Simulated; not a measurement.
# How long does PBE0-DH take for C6H13GeN?

C6H13GeN has 21 atoms, and is taken here with a charge of +1 and with spin multiplicity 2. A run at the PBE0-DH/aug-pcseg-2 level (680 basis functions) needed 39 s, on one NVIDIA H100 GPU and 4 threads of an AMD EPYC 7R13 (Zen 3). Every run below took under a minute.

Neighbour distances include: Ge–N 1.83 Å, C–N 1.44 to 1.45 Å, C–C 1.32 to 1.50 Å, Ge–H 1.54 Å. Single points with forces, computed with an electronic-structure code. Each run used one NVIDIA H100 GPU and 4 threads of an AMD EPYC 7R13 (Zen 3).

| Method | Basis | Energy (hartree) | Wall time | Notes |
| --- | --- | --- | --- | --- |
| B97M-V | def2-SVPD (282 functions) | −2367.00128 | 15 s | restricted open-shell |
| PBE0-DH | aug-pcseg-2 (680 functions) | −2367.27401 | 39 s | 16 frozen orbitals; unrestricted |

No ratio is drawn from the two times, since the runs differ in settings.

The PBE0-DH/aug-pcseg-2 run was launched with `dft run in.yaml --threads 4 --pin off --events-out ev --progress --plain --max-ram 46080MiB --backend cuda --devices 0, --max-vram 37GiB`.

Each time is the wall time of a single run on a host shared with other jobs, which makes it rough. Other jobs may have used the GPU too. The times of the program are those of a development build of December 2026. Unless noted, its times include a search for a lower state from other starts. Results belong to these settings; their convergence is not shown here.
